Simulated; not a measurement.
C6H6ClNS at 2 levels of theory: results, times and hardware

C6H6ClNS (SMILES CC(=S)n1cccc1Cl) has 15 atoms, and is taken here as neutral and with spin multiplicity 1. A run at the r²SCAN-D4/def2-SVP level (164 basis functions) took 3.3 s, on 4 threads of an Arm Neoverse V1. Every run below took under ten seconds.

Neighbour distances include: C–Cl 1.71 Å, C–S 1.64 Å, C–N 1.38 to 1.39 Å, C–C 1.35 to 1.49 Å. Single points, run with an electronic-structure code. Each run used 4 threads of an Arm Neoverse V1.

Method     Basis                     Energy (hartree)  Wall time  Notes
r²SCAN-D4  def2-SVP (164 functions)  −1144.66998       3.3 s      no search from other starts
HF         STO-3G (59 functions)     −1129.34689       0.38 s

No ratio is drawn from the two times, since the runs differ in settings.

The r²SCAN-D4/def2-SVP run was launched with:
    dft run input.yaml --threads 4 --pin off --max-ram 7830MiB --events-out events.jsonl --progress --plain --runs-dir runs

Times are wall-clock times, each measured once on a host shared with other jobs, which makes it rough. The program was a development build of December 2026, and later builds may differ in speed. Unless noted, its times include a search for a lower state from other starts. The results hold for the settings shown, and need not be converged.
